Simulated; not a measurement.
# The cost of calculations on C3H5ClGe

C3H5ClGe has 10 atoms, and is taken here as neutral and with spin multiplicity 1. A run at the CCSD(T)/def2-TZVPP level (253 basis functions) needed 2.1 min, on 4 threads of an AMD EPYC 9R14 (Zen 4). Every run below took under five minutes.

Neighbour distances include: Ge–C 1.95 to 2.43 Å, C–Cl 1.71 Å, C–C 1.34 to 1.51 Å, Ge–H 1.54 Å. Single points, run with an electronic-structure code. Hardware for each run: 4 threads of an AMD EPYC 9R14 (Zen 4).

| Method | Basis | Energy (hartree) | Correlation energy (hartree) | HOMO–LUMO gap (eV) | Dipole (D) | Wall time | Notes |
| --- | --- | --- | --- | --- | --- | --- | --- |
| LDA | def2-TZVPP (253 functions) | −2648.79966 | – | 4.78 | – | 1.1 s |  |
| revPBE-D4 | def2-TZVPP (253 functions) | −2654.28701 | – | 4.88 | – | 1.6 s |  |
| B97M-V | def2-TZVPP (253 functions) | −2654.03564 | – | 5.36 | – | 6.5 s |  |
| r²SCAN-D4 | def2-TZVPP (253 functions) | −2654.42708 | – | 5.25 | 1.83 | 3.4 s | also forces |
| HSE06-D4 | def2-TZVPP (253 functions) | −2653.97398 | – | 6.18 | – | 2.8 s |  |
| PBE0-D4 | def2-TZVPP (253 functions) | −2653.98852 | – | 6.96 | – | 2.4 s |  |
| r²SCAN0-D4 | def2-TZVPP (253 functions) | −2654.39247 | – | 7.20 | – | 3.8 s |  |
| PBE-QIDH | def2-TZVPP (253 functions) | −2653.55116 | – | – | – | 4.5 s | 17 frozen orbitals |
| MP2 | def2-QZVPP (480 functions) | −2652.68283 | −1.24400 | – | – | 17 s | 17 frozen orbitals |
| RPA@PBE | def2-TZVPP (253 functions) | −2652.80934 | −1.50056 | – | – | 3.8 s | 17 frozen orbitals |
| CCSD(T) | def2-TZVPP (253 functions) | −2652.39163 | −1.01229 | – | – | 2.1 min | 17 frozen orbitals |

On like hardware and at like settings, PBE-QIDH/def2-TZVPP took about 4.2 times as long as LDA/def2-TZVPP, RPA@PBE/def2-TZVPP about 3.6 times and CCSD(T)/def2-TZVPP about 120 times. No ratio to LDA/def2-TZVPP is drawn for r²SCAN-D4/def2-TZVPP or MP2/def2-QZVPP, since the runs differ in settings.

The CCSD(T)/def2-TZVPP run was launched with `dft run in.yaml --threads 4 --pin off --events-out ev --progress --plain --max-ram 10444MiB`.

Times are wall-clock times, each measured once on a shared host, where other jobs can slow it. The times of the program are those of a development build of December 2026. Unless noted, its times include a search for a lower state from other starts. Results belong to these settings; their convergence is not shown here.
